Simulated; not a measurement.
# How long does CCSD(T) take for AlPN?

AlPN has 3 atoms, and is taken here as neutral and with spin multiplicity 2. A run at the CCSD(T)/def2-QZVPP level (197 basis functions) needed 3.3 min, on 4 threads of an Arm Neoverse V2. Every run below took under five minutes.

Neighbour distances: Al–P 2.36 Å, P–N 1.69 Å, Al–N 1.76 Å. Single points, computed with an electronic-structure code. Settings: unrestricted.

| Method | Basis | Energy (hartree) | Correlation energy (hartree) | Wall time | Hardware | Notes |
| --- | --- | --- | --- | --- | --- | --- |
| BLYP | cc-pVDZ (50 functions) | −638.46929 | – | 8.0 s | 1 thread, Arm Neoverse V1 |  |
| PBE | cc-pVDZ (50 functions) | −638.11820 | – | 8.5 s | 1 thread, Arm Neoverse V1 |  |
| r²SCAN | cc-pVDZ (50 functions) | −638.38228 | – | 24 s | 1 thread, Arm Neoverse V1 |  |
| HF | cc-pVDZ (50 functions) | −637.04586 | – | 2.6 s | 1 thread, Arm Neoverse V1 |  |
| B3LYP | cc-pVDZ (50 functions) | −638.50184 | – | 3.1 s | 1 thread, Arm Neoverse V1 |  |
| PBE0 | cc-pVDZ (50 functions) | −638.15858 | – | 3.8 s | 1 thread, Arm Neoverse V1 |  |
| ωB97M-V | cc-pVDZ (50 functions) | −638.42516 | – | 14 s | 1 thread, Arm Neoverse V1 |  |
| B2PLYP | cc-pVDZ (50 functions) | −638.17313 | – | 8.0 s | 1 thread, Arm Neoverse V1 | 11 frozen orbitals |
| MP2 | cc-pVDZ (50 functions) | −637.32731 | −0.28145 | 0.54 s | 1 thread, Arm Neoverse V1 | 11 frozen orbitals; no search from other starts |
| RPA@PBE | cc-pVDZ (50 functions) | −637.53432 | −0.52623 | 13 s | 1 thread, Arm Neoverse V1 | 11 frozen orbitals |
| CCSD(T) | cc-pVDZ (50 functions) | −637.39702 | −0.35583 | 20 s | 1 thread, Arm Neoverse V1 | 11 frozen orbitals |
| CCSD(T) | def2-TZVPP (115 functions) | −637.51202 | −0.42707 | 17 s | 1 × NVIDIA H100 + 2 threads, AMD EPYC 7R13 (Zen 3) | 11 frozen orbitals |
| CCSD(T) | def2-QZVPP (197 functions) | −637.55528 | −0.45139 | 3.3 min | 4 threads, Arm Neoverse V2 | 11 frozen orbitals |
| CCSDT(Q) | cc-pVDZ (50 functions) | −637.40162 | −0.36043 | 72 s | 1 thread, Arm Neoverse V1 | 11 frozen orbitals |

No ratio to PBE/cc-pVDZ is drawn for the higher levels, because of different hardware or settings or searches for a lower state. Some correlated runs don't start from the lowest Hartree–Fock determinant. ⟨S²⟩ of the unrestricted determinant reaches 1.28, against 0.75 for a pure spin state. CCSDT(Q)/cc-pVDZ lies 4.60 millihartree below CCSD(T)/cc-pVDZ. The T1 diagnostic reaches 0.094, so coupled cluster is less dependable here than usual.

The CCSD(T)/def2-QZVPP run was launched with `dft run in.yaml --threads 4 --pin off --events-out ev --progress --plain --max-ram 9574MiB`.

Each time is the wall time of a single run on a shared host, where other jobs can slow it. Other jobs may have used the GPU too. The program was a development build of December 2026, and later builds may differ in speed. Unless noted, its times include a search for a lower state from other starts. Results belong to these settings; their convergence is not shown here.
